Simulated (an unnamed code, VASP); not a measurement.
# W4B8 at 2 levels of theory: results, times and hardware

The system is a slab of composition W4B8. A relaxation of the atoms at the r²SCAN level (12 atoms, 12×12×1 k mesh) finished in 3.5 h in VASP, with 1 MPI rank on an Intel Xeon.

Starting cell: 12 atoms, edges of 3.006, 3.006 and 26.730 Å, angles of 90°, 90° and 120°. Relaxation of the atoms, run with VASP 6.6.1. Settings: plane waves to 520 eV with PAW (B, W_sv); a 12×12×1 k mesh; no spin polarisation. r²SCAN took 3.5 h with 1 MPI rank on an Intel Xeon. Result: no gap.

The time of r²SCAN includes a first step with PBE, which took 5.3 min.

Another structure of this composition: 12 atoms, edges of 3.020, 3.366 and 24.589 Å, angles of 90°. Single points with forces and stress, computed with the unnamed code. Settings: an 11×10×1 k mesh; no spin polarisation. Hardware for each run: 2 threads of an Arm Neoverse V1.

| Method | Basis | Gap (eV) | Largest force (eV/Å) | Notes |
| --- | --- | --- | --- | --- |
| PBE | PAW, 420 eV | none | 3.201 |  |
| r²SCAN | PAW, 500 eV | none | 3.778 | also fields on a grid |

The forces show that the atoms are well away from equilibrium.

Each step of the r²SCAN (VASP) run was launched with `mpirun -np 1 vasp_std > vasp.out`.

Times are wall-clock times, each measured once on a shared host, where other jobs can slow it. The unnamed code was a development build of December 2026. Results belong to these settings; their convergence is not shown here.
